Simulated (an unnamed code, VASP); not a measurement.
# Sr2PdO3 at 4 levels of theory: results, times and hardware

The system is a crystal of composition Sr2PdO3. A run at the HSE06 level (6 atoms, 3×3×3 k mesh) finished in VASP, with 4 MPI ranks on an Intel Xeon Platinum 8559C (Emerald Rapids).

Cell: 6 atoms, space group Immm, edges of 6.973 Å, angles of 150.3°, 146.4° and 45.5°, 15.45 Å³ per atom. Single points, run with the unnamed code. Settings: a 14×14×14 k mesh; no spin polarisation. Hardware for each run: 1 thread of an Intel Xeon 6975P-C (Granite Rapids).
- PBE (plane waves to 420 eV with PAW; also forces, stress, bands on a path, DOS, Bader charges and populations): 3.4 min; gap 0.21 eV, pressure 0.0 GPa, largest force 0.001 eV/Å
- PBEsol (plane waves to 420 eV with PAW; also forces, stress, bands on a path, DOS, Bader charges, populations and fields on a grid): 3.5 min; gap 0.13 eV, pressure −5.1 GPa, largest force 0.228 eV/Å
- r²SCAN (plane waves to 500 eV with PAW; started from an earlier run; also analysis of states): 83 s; gap 0.54 eV

No ratio to PBE is drawn for r²SCAN, since the runs differ in settings.

Another cell: 6 atoms, space group Immm, edges of 3.528, 3.952 and 6.917 Å, angles of 73.4°, 75.2° and 90°, 14.85 Å³ per atom. Single point with forces, stress and populations, run with VASP 6.6.1. Settings: plane waves to 520 eV with PAW (O, Pd, Sr_sv); a 3×3×3 k mesh; spin-polarised; HSE06 with 4 MPI ranks on an Intel Xeon Platinum 8559C (Emerald Rapids). Result: gap 2.37 eV, pressure 1.8 GPa, largest force 0.408 eV/Å.

HSE06 includes a first step with PBE.

Starting cell: 6 atoms, space group Immm, edges of 6.979 Å, angles of 146.8°, 150.5° and 45°, 15.25 Å³ per atom. Relaxation of cell and atoms, run with the unnamed code. Settings: plane waves to 500 eV with PAW; a 7×7×7 k mesh; no spin polarisation. r²SCAN took 3.5 min on 1 thread of an Arm Neoverse V1. Result: relaxed volume 15.07 Å³/atom, gap 0.66 eV.

Each step of the HSE06 run was launched with `mpirun -np 4 vasp_std > vasp.out`.

Each time is the wall time of a single run on a host shared with other jobs, which makes it rough. The times of the unnamed code are those of a development build of December 2026. Gaps are read on the k mesh, which can miss the band edges. Results belong to these settings; their convergence is not shown here.
